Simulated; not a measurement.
# The cost of calculations on B2H2SO

B2H2SO (SMILES B=O.B=S) has 6 atoms, and is taken here as neutral and with spin multiplicity 1. A run at the r²SCAN-D4/def2-SVP level (70 basis functions) took 0.81 s, on 2 threads of an Arm Neoverse V2. Every run below took under ten seconds.

Neighbour distances: B–S 1.59 Å, B–O 1.19 Å, B–H 1.14 Å. No bond of normal length joins BHO and BHS, which come within 3.00 Å. Single points, computed with an electronic-structure code. Each one ran with 2 threads of an Arm Neoverse V2.
- r²SCAN-D4 (def2-SVP, 70 functions; no search from other starts): 0.81 s; energy −524.03701 hartree
- HF (STO-3G, 26 functions): 0.08 s; energy −516.94848 hartree

No ratio is drawn from the two times, since the runs differ in settings.

The r²SCAN-D4/def2-SVP run was launched with `dft run input.yaml --threads 2 --pin off --max-ram 4350MiB --events-out events.jsonl --progress --plain --runs-dir runs`.

Each time is the wall time of a single run on a shared host, where other jobs can slow it. The program was a development build of December 2026, and later builds may differ in speed. Unless noted, its times include a search for a lower state from other starts. The results hold for the settings shown, and need not be converged.
